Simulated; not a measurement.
# MgLa4Mo2O12 at 2 levels of theory: results, times and hardware

The system is a periodic cell of composition MgLa4Mo2O12. A run at the r²SCAN level (19 atoms, 4×4×3 k mesh) finished in 8.4 min, on 2 threads of an Arm Neoverse V1. Every run below took under ten minutes.

Cell: 19 atoms, space group P-1, edges of 5.648, 5.932 and 8.020 Å, angles of 91.1°, 92.2° and 90.9°, 14.13 Å³ per atom. Single points with forces, stress, populations and field gradients, computed with an electronic-structure code. Settings: a 4×4×3 k mesh; spin-polarised. Hardware for each run: 2 threads of an Arm Neoverse V1.
- PBE (plane waves to 420 eV with PAW): 2.7 min; gap 0.27 eV, pressure −2.8 GPa, largest force 0.723 eV/Å, net moment 0.00 μB
- r²SCAN (plane waves to 500 eV with PAW; also fields on a grid): 8.4 min; gap 0.53 eV, pressure −5.4 GPa, largest force 1.053 eV/Å, net moment 2.00 μB

No ratio is drawn from the two times, since the runs differ in settings. The forces show that the atoms are well away from equilibrium.

The r²SCAN run was launched with `dft run input.yaml --threads 2 --pin off --max-ram 5120MiB --backend cpu --events-out ev --progress --plain --runs-dir out`.

Each time is the wall time of a single run on a shared host, where other jobs can slow it. The program was a development build of December 2026, and later builds may differ in speed. With spin, its times can include a search for a lower state. Gaps are read on the k mesh, which can miss the band edges. The results hold for the settings shown, and need not be converged.
